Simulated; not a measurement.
# Si2H7OCl3: results and run times by method

Si2H7OCl3 has 13 atoms, and is taken here as neutral and with spin multiplicity 1. A run at the CCSD(T)/def2-TZVPP level (339 basis functions) finished in 15 s, on one NVIDIA H100 GPU and 4 threads of an AMD EPYC 7R13 (Zen 3). Every run below took under a minute.

Neighbour distances: Si–Cl 2.05 to 2.35 Å, Si–Si 2.51 Å, Si–H 1.47 to 1.49 Å, O–H 0.97 to 1.01 Å. No bond of normal length joins Si2H4Cl3, H2O and H, which come within 1.27 Å. The geometry comes from a search for a transition state. Single points, computed with an electronic-structure code.

| Method | Basis | Energy (hartree) | Correlation energy (hartree) | HOMO–LUMO gap (eV) | Wall time | Hardware | Notes |
| --- | --- | --- | --- | --- | --- | --- | --- |
| LDA | def2-TZVPP (339 functions) | −2031.81518 | – | – | 4.2 s | 1 × NVIDIA H100 + 4 threads, AMD EPYC 7R13 (Zen 3) |  |
| PBE-D4 | def2-TZVPP (339 functions) | −2038.23191 | – | – | 6.0 s | 1 × NVIDIA H100 + 4 threads, AMD EPYC 7R13 (Zen 3) |  |
| B97M-V | def2-TZVPP (339 functions) | −2038.63207 | – | – | 5.5 s | 1 × NVIDIA H100 + 4 threads, AMD EPYC 7R13 (Zen 3) |  |
| r²SCAN-D4 | def2-TZVPP (339 functions) | −2038.98978 | – | – | 5.5 s | 1 × NVIDIA H100 + 4 threads, AMD EPYC 7R13 (Zen 3) |  |
| HF | STO-3G (57 functions) | −2012.80770 | – | – | 0.25 s | 4 threads, AMD EPYC 7R13 (Zen 3) |  |
| B3LYP-D4 | def2-TZVPP (339 functions) | −2039.26977 | – | – | 4.2 s | 1 × NVIDIA H100 + 4 threads, AMD EPYC 7R13 (Zen 3) |  |
| PBE0-D4 | def2-TZVPP (339 functions) | −2038.39471 | – | 5.85 | 8.0 s | 1 × NVIDIA H100 + 4 threads, AMD EPYC 7R13 (Zen 3) |  |
| ωB97M-V | def2-TZVPP (339 functions) | −2039.00833 | – | – | 4.8 s | 1 × NVIDIA H100 + 4 threads, AMD EPYC 7R13 (Zen 3) |  |
| PBE-QIDH | def2-TZVPP (339 functions) | −2037.95040 | – | – | 4.2 s | 1 × NVIDIA H100 + 4 threads, AMD EPYC 7R13 (Zen 3) | 26 frozen orbitals |
| MP2 | def2-QZVPP (617 functions) | −2036.70100 | −1.24910 | – | 8.5 s | 1 × NVIDIA H100 + 4 threads, AMD EPYC 7R13 (Zen 3) | 26 frozen orbitals |
| RPA@PBE | def2-TZVPP (339 functions) | −2037.21139 | −1.91017 | – | 7.5 s | 1 × NVIDIA H100 + 4 threads, AMD EPYC 7R13 (Zen 3) | 26 frozen orbitals |
| CCSD(T) | def2-TZVPP (339 functions) | −2036.66503 | −1.27286 | – | 15 s | 1 × NVIDIA H100 + 4 threads, AMD EPYC 7R13 (Zen 3) | 26 frozen orbitals |

No ratio to PBE-D4/def2-TZVPP is drawn for the higher levels, because of different settings or a GPU on a shared host.

The CCSD(T)/def2-TZVPP run was launched with `dft run in.yaml --threads 4 --pin off --events-out ev --progress --plain --max-ram 66560MiB --backend cuda --devices 0, --max-vram 37GiB`.

Times are wall-clock times, each measured once on a host shared with other jobs, which makes it rough. Other jobs may have used the GPU too. The program was a development build of December 2026, and later builds may differ in speed. Unless noted, its times include a search for a lower state from other starts. The results hold for the settings shown, and need not be converged.
